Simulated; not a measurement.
GaSiH: results and run times by method

GaSiH has 3 atoms, and is taken here as neutral and with spin multiplicity 3, which need not be its ground state. A run at the CCSD(T)/def2-QZVPP level (189 basis functions) took 49 s, on 1 thread of an Arm Neoverse V2. Every run below took under a minute.

Neighbour distances: Ga–Si 2.45 Å, Si–H 1.51 Å. Single points, computed with an electronic-structure code. Settings: def2-QZVPP (189 functions). Hardware for each run: 1 thread of an Arm Neoverse V2.

Method   Energy (hartree)  Correlation energy (hartree)  Wall time  Notes
BLYP     −2215.01034       –                             4.1 s      unrestricted
PBE      −2214.49257       –                             4.1 s      unrestricted
B97M-V   −2214.47645       –                             16 s       unrestricted
r²SCAN   −2214.88423       –                             12 s       unrestricted
HF       −2212.75585       –                             14 s       unrestricted
B3LYP    −2214.99945       –                             7.5 s      unrestricted
PBE0     −2214.54842       –                             7.0 s      unrestricted
ωB97M-V  −2214.78879       –                             21 s       unrestricted
B2PLYP   −2214.38513       –                             11 s       19 frozen orbitals; unrestricted
CCSD(T)  −2212.93768       −0.18994                      49 s       19 frozen orbitals; restricted open-shell

No ratio to PBE is drawn for the higher levels, because of different settings or searches for a lower state.

The CCSD(T) run was launched with:
    dft run in.yaml --threads 1 --pin off --events-out ev --progress --plain --max-ram 2393MiB

Times are wall-clock times, each measured once on a shared host, where other jobs can slow it. The program was a development build of December 2026, and later builds may differ in speed. Unless noted, its times include a search for a lower state from other starts. The results hold for the settings shown, and need not be converged.
